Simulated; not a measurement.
# BH2SeO at 2 levels of theory: results, times and hardware

BH2SeO (SMILES O[B][SeH]) has 5 atoms, and is taken here as neutral and with spin multiplicity 2. A geometry optimisation at the r²SCAN-D4/def2-TZVP level (122 basis functions) took 64 s, on 1 thread of an Arm Neoverse V1. Every run below took under five minutes.

Neighbour distances at the start: B–Se 1.96 Å, B–O 1.34 Å, Se–H 1.48 Å, O–H 0.98 Å. Geometry optimisations, run with an electronic-structure code. Settings: def2-TZVP (122 functions); unrestricted.

| Method | Energy (hartree) | Dipole (D) | Wall time | Hardware |
| --- | --- | --- | --- | --- |
| r²SCAN-D4 | −2502.80891 | 1.29 | 64 s | 1 thread, Arm Neoverse V1 |
| HF | −2500.61191 | 1.05 | 23 s | 1 thread, Arm Neoverse V2 |

No cost ratio is given, since the runs differ in hardware.

The r²SCAN-D4 run was launched with `dft run input.yaml --threads 1 --pin off --max-ram 2560MiB --backend cpu --events-out ev --progress --plain --runs-dir out`.

Each time is the wall time of a single run on a shared host, where other jobs can slow it. The program was a development build of December 2026, and later builds may differ in speed. Unless noted, its times include a search for a lower state from other starts. The results hold for the settings shown, and need not be converged.
